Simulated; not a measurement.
# C2H2FGaMg at 2 levels of theory: results, times and hardware

C2H2FGaMg has 7 atoms, and is taken here as neutral and with spin multiplicity 1. A run at the r²SCAN-D4/def2-SVP level (102 basis functions) took 1.8 s, on 2 threads of an Arm Neoverse V2. Every run below took under ten seconds.

Neighbour distances include: Mg–Ga 2.70 Å, Ga–F 1.86 Å, Mg–C 2.39 Å, C–C 1.23 Å. Single points, run with an electronic-structure code. Hardware for each run: 2 threads of an Arm Neoverse V2.

| Method | Basis | Energy (hartree) | Wall time | Notes |
| --- | --- | --- | --- | --- |
| r²SCAN-D4 | def2-SVP (102 functions) | −2301.54495 | 1.8 s | no search from other starts |
| HF | STO-3G (44 functions) | −2271.75467 | 1.4 s |  |

No ratio is drawn from the two times, since the runs differ in settings.

The r²SCAN-D4/def2-SVP run was launched with `dft run input.yaml --threads 2 --pin off --max-ram 4350MiB --events-out events.jsonl --progress --plain --runs-dir runs`.

Times are wall-clock times, each measured once on a shared host, where other jobs can slow it. The times of the program are those of a development build of December 2026. Unless noted, its times include a search for a lower state from other starts. The results hold for the settings shown, and need not be converged.
